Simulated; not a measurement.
# Timings for Cd3ZnSe4: PBE, HSE06 and more

The system is a crystal of composition Cd3ZnSe4. A run at the HSE06 level (8 atoms, 4×4×4 k mesh) took 2.0 min, on 4 threads of an Intel Xeon 6975P-C (Granite Rapids). Every run below took under five minutes.

Cell: 8 atoms, space group P-43m, edges of 6.015 Å, angles of 90°, 27.20 Å³ per atom. Single points with forces, stress and bands on a path, run with an electronic-structure code. Settings: a 4×4×4 k mesh; no spin polarisation.

| Method | Basis | Gap (eV) | Pressure (GPa) | Largest force (eV/Å) | Wall time | Hardware | Notes |
| --- | --- | --- | --- | --- | --- | --- | --- |
| PBE | PAW, 420 eV | 0.69 | 1.6 | 0.027 | 11 s | 2 threads, Arm Neoverse V1 |  |
| r²SCAN | PAW, 500 eV | 1.18 | 0.0 | 0.000 | 5.4 s | 4 threads, Intel Xeon 6975P-C (Granite Rapids) |  |
| HSE06 | PAW, 420 eV | 1.65 | 0.4 | 0.092 | 2.0 min | 4 threads, Intel Xeon 6975P-C (Granite Rapids) |  |
| PBE0 | PAW, 420 eV | 2.25 | 0.3 | 0.090 | 1.9 min | 4 threads, Intel Xeon 6975P-C (Granite Rapids) | also fields on a grid |

No ratio to PBE is drawn for r²SCAN, HSE06 or PBE0, since the runs differ in hardware or settings. The gap is 0.96 eV wider with HSE06 than with PBE.

Starting cell: 8 atoms, space group P-43m, edges of 6.079 Å, angles of 90°, 28.08 Å³ per atom. Relaxation of cell and atoms, computed with an electronic-structure code. Further output: fields on a grid. Settings: plane waves to 500 eV with PAW; a 4×4×4 k mesh; no spin polarisation. r²SCAN took 19 s on 4 threads of an Intel Xeon 6975P-C (Granite Rapids). Result: relaxed volume 27.20 Å³/atom, gap 1.18 eV.

The HSE06 run was launched with `dft run input.yaml --threads 4 --pin off --max-ram 5529MiB --backend cpu --events-out ev --progress --plain --runs-dir out`.

Each time is the wall time of a single run on a shared host, where other jobs can slow it. The program was a development build of December 2026, and later builds may differ in speed. Gaps are read on the k mesh, which can miss the band edges. The results hold for the settings shown, and need not be converged.
